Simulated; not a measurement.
Timings for CH3BClGa: HF and r²SCAN

CH3BClGa (SMILES C=[BH-][Ga+][Cl]) has 7 atoms, and is taken here as neutral and with spin multiplicity 1. A run at the r²SCAN-D4/def2-SVP level (93 basis functions) needed 1.8 s, on 2 threads of an Arm Neoverse V1.

Neighbour distances include: Ga–Cl 2.15 Å, Ga–B 2.22 Å, B–C 1.41 Å, C–H 1.08 to 1.09 Å. Single points, computed with an electronic-structure code. Hardware for each run: 2 threads of an Arm Neoverse V1.

Method     Basis                    Energy (hartree)  Wall time  Notes
r²SCAN-D4  def2-SVP (93 functions)  −2449.29687       1.8 s      no search from other starts
HF         STO-3G (40 functions)    −2418.91890       0.22 s

No ratio is drawn from the two times, since the runs differ in settings.

The r²SCAN-D4/def2-SVP run was launched with:
    dft run input.yaml --threads 2 --pin off --max-ram 4350MiB --events-out events.jsonl --progress --plain --runs-dir runs

Times are wall-clock times, each measured once on a host shared with other jobs, which makes it rough. The program was a development build of December 2026, and later builds may differ in speed. Unless noted, its times include a search for a lower state from other starts. The results hold for the settings shown, and need not be converged.
